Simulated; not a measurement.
The cost of calculations on AuHO2

The system is a crystal of composition AuHO2. A run at the HSE06 level (8 atoms, 6×2×4 k mesh) needed 64 s, on 4 threads of an Arm Neoverse V2.

Cell: 8 atoms, space group Pmn2_1, edges of 3.040, 6.674 and 4.498 Å, angles of 90°, 11.41 Å³ per atom. Single points with forces, stress and bands on a path, computed with an electronic-structure code. Settings: no spin polarisation. Hardware for each run: 4 threads of an Arm Neoverse V2.

Method  Basis        k mesh  Gap (eV)  Pressure (GPa)  Largest force (eV/Å)  Wall time  Notes
PBE     PAW, 420 eV  8×4×6   1.38      6.3             0.248                 9.1 s
r²SCAN  PAW, 500 eV  8×4×6   1.68      1.4             0.044                 14 s       also fields on a grid
HSE06   PAW, 420 eV  6×2×4   3.02      −0.8            0.470                 64 s       also fields on a grid
PBE0    PAW, 420 eV  6×2×4   3.79      −0.9            0.467                 65 s       also fields on a grid

No ratio to PBE is drawn for r²SCAN, HSE06 or PBE0, since the runs differ in settings.

Starting cell: 8 atoms, space group Pmn2_1, edges of 3.072, 6.869 and 4.523 Å, angles of 90°, 11.93 Å³ per atom. Relaxation of cell and atoms, run with an electronic-structure code. Further output: fields on a grid. Settings: plane waves to 500 eV with PAW; an 8×4×6 k mesh; no spin polarisation. r²SCAN+rVV10 took 2.1 min on 4 threads of an Arm Neoverse V2. Result: relaxed volume 11.41 Å³/atom, gap 1.66 eV.

The HSE06 run was launched with:
    dft run input.yaml --threads 4 --pin off --max-ram 5529MiB --backend cpu --events-out ev --progress --plain --runs-dir out

Each time is the wall time of a single run on a host shared with other jobs, which makes it rough. The times of the program are those of a development build of December 2026. Gaps are read on the k mesh, which can miss the band edges. The results hold for the settings shown, and need not be converged.
